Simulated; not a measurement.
# Timings for Si2NH5Br: r²SCAN and PBE0

Si2NH5Br (SMILES [SiH3][NH+]=[SiH]Br) has 9 atoms, and is taken here with a charge of +1 and with spin multiplicity 3, which need not be its ground state. A run at the PBE0/def2-TZVPD level (225 basis functions) finished in 14 s, on 2 threads of an Intel Xeon 6975P-C (Granite Rapids). Every run below took under a minute.

Neighbour distances: Si–Br 2.13 Å, Si–N 1.65 to 1.83 Å, Si–H 1.47 to 1.49 Å, N–H 1.02 Å. Single point, run with an electronic-structure code. Settings: def2-TZVPD (225 functions); unrestricted. PBE0 took 14 s on 2 threads of an Intel Xeon 6975P-C (Granite Rapids). Result: energy −3209.97280 hartree.

Another geometry was used too. Neighbour distances: Si–Br 2.16 Å, Si–N 1.66 to 1.85 Å, Si–H 1.44 to 1.46 Å, N–H 1.02 Å. Single point, computed with an electronic-structure code. Settings: def2-SVP (107 functions); unrestricted; no search from other starts. r²SCAN-D4 took 1.9 s on 2 threads of an Intel Xeon 6975P-C (Granite Rapids). Result: energy −3209.91440 hartree.

The PBE0/def2-TZVPD run was launched with `dft run input.yaml --threads 2 --pin off --max-ram 4350MiB --events-out events.jsonl --progress --plain --runs-dir runs`.

Each time is the wall time of a single run on a host shared with other jobs, which makes it rough. The times of the program are those of a development build of December 2026. Unless noted, its times include a search for a lower state from other starts. The results hold for the settings shown, and need not be converged.
